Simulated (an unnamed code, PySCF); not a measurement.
# How long does CCSD(T) take for C4H9NSi?

C4H9NSi (SMILES C#C[Si](C)(C)N) has 15 atoms, and is taken here as neutral and with spin multiplicity 1. A run at the CCSD(T)/def2-SVP level (133 basis functions) finished in 22 s in the unnamed code, on 2 threads of an Intel Xeon Platinum 8259CL (Cascade Lake).

Neighbour distances include: Si–N 1.74 Å, Si–C 1.85 to 1.89 Å, C–C 1.22 Å, N–H 1.02 Å. Single points, run with the unnamed code. Each one ran with 2 threads of an Intel Xeon Platinum 8259CL (Cascade Lake).

| Method | Basis | Energy (hartree) | Correlation energy (hartree) | Wall time | Notes |
| --- | --- | --- | --- | --- | --- |
| MP2 | def2-TZVPP (323 functions) | −501.19133 | −0.99320 | 13 s | 10 frozen orbitals |
| CCSD(T) | def2-SVP (133 functions) | −500.74487 | −0.89685 | 22 s | 10 frozen orbitals |

No ratio is drawn from the two times, since the runs differ in settings.

Another geometry was used too. Neighbour distances include: Si–N 1.73 Å, Si–C 1.87 to 1.90 Å, C–C 1.20 Å, N–H 1.01 Å. NMR calculation with field gradients, computed with PySCF 2.14.0 (with in-house routines). Settings: pcSseg-1 (154 functions); density fitting; PBE0. Result: mean C shielding 138.0 ppm, mean H shielding 31.29 ppm, HOMO–LUMO gap 7.79 eV.

Another geometry was used too. Neighbour distances include: Si–N 1.73 Å, Si–C 1.86 to 1.91 Å, C–C 1.20 Å, N–H 1.01 Å. Single point, computed with the unnamed code. Settings: def2-SVP (133 functions); no search from other starts. r²SCAN-D4 took 2.7 s on 2 threads of an Intel Xeon Platinum 8259CL (Cascade Lake). Result: energy −501.67219 hartree, HOMO–LUMO gap 5.71 eV.

The CCSD(T)/def2-SVP run was launched with `dft run input.yaml --threads 2 --pin off --max-ram 5220MiB --events-out events.jsonl --progress --plain --runs-dir runs`.

Each time is the wall time of a single run on a host shared with other jobs, which makes it rough. The times of the unnamed code are those of a development build of December 2026. Unless noted, its times include a search for a lower state from other starts. The results hold for the settings shown, and need not be converged.
